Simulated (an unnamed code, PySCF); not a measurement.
# What r²SCAN cost for C5H7FN2S

C5H7FN2S (SMILES Cn1ccc(SCF)n1) has 16 atoms, and is taken here as neutral and with spin multiplicity 1.

Neighbour distances include: C–S 1.75 to 1.83 Å, C–F 1.35 Å, N–N 1.33 Å, C–N 1.33 to 1.43 Å. Single points, computed with the unnamed code. Hardware for each run: 4 threads of an Arm Neoverse V1.

| Method | Basis | Energy (hartree) | Wall time | Notes |
| --- | --- | --- | --- | --- |
| r²SCAN-D4 | def2-SVP (165 functions) | −801.57905 | 2.5 s | no search from other starts |
| HF | STO-3G (56 functions) | −789.76556 | 0.30 s |  |

No ratio is drawn from the two times, since the runs differ in settings.

Another geometry was used too. Neighbour distances include: C–S 1.75 to 1.81 Å, C–F 1.36 Å, N–N 1.33 Å, C–N 1.32 to 1.43 Å. NMR calculation with field gradients and fields on a grid, computed with PySCF 2.14.0 (with in-house routines). Settings: pcSseg-1 (195 functions); density fitting; PBE0. Result: mean C shielding 82.4 ppm, mean H shielding 26.16 ppm, HOMO–LUMO gap 6.46 eV.

The r²SCAN-D4/def2-SVP run was launched with `dft run input.yaml --threads 4 --pin off --max-ram 7830MiB --events-out events.jsonl --progress --plain --runs-dir runs`.

Each time is the wall time of a single run on a shared host, where other jobs can slow it. The unnamed code was a development build of December 2026, and later builds may differ in speed. Unless noted, its times include a search for a lower state from other starts. Results belong to these settings; their convergence is not shown here.
